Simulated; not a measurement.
# The cost of calculations on PSe2

PSe2 has 3 atoms, and is taken here with a charge of +1 and with spin multiplicity 3, which need not be its ground state. A run at the PBE0-D4/def2-TZVP level (133 basis functions) needed 3.1 s, on 4 threads of an Arm Neoverse V2. Every run below took under ten seconds.

Neighbour distances: Se–Se 2.41 Å, P–Se 2.25 Å. Single points, run with an electronic-structure code. Settings: def2-TZVP (133 functions); unrestricted; no search from other starts. Each run used 4 threads of an Arm Neoverse V2.

| Method | Energy (hartree) | Wall time | Notes |
| --- | --- | --- | --- |
| PBE-D4 | −5143.31662 | 1.6 s | started from an earlier run |
| r²SCAN-D4 | −5144.12867 | 4.7 s | started from an earlier run |
| PBE0-D4 | −5143.48368 | 3.1 s |  |

No ratio to PBE-D4 is drawn for r²SCAN-D4 or PBE0-D4, because of different settings or a start from an earlier run.

The PBE0-D4 run was launched with `dft run in.yaml --threads 4 --pin off --events-out ev --progress --plain --max-ram 3916MiB`.

Times are wall-clock times, each measured once on a shared host, where other jobs can slow it. The program was a development build of December 2026, and later builds may differ in speed. The results hold for the settings shown, and need not be converged.
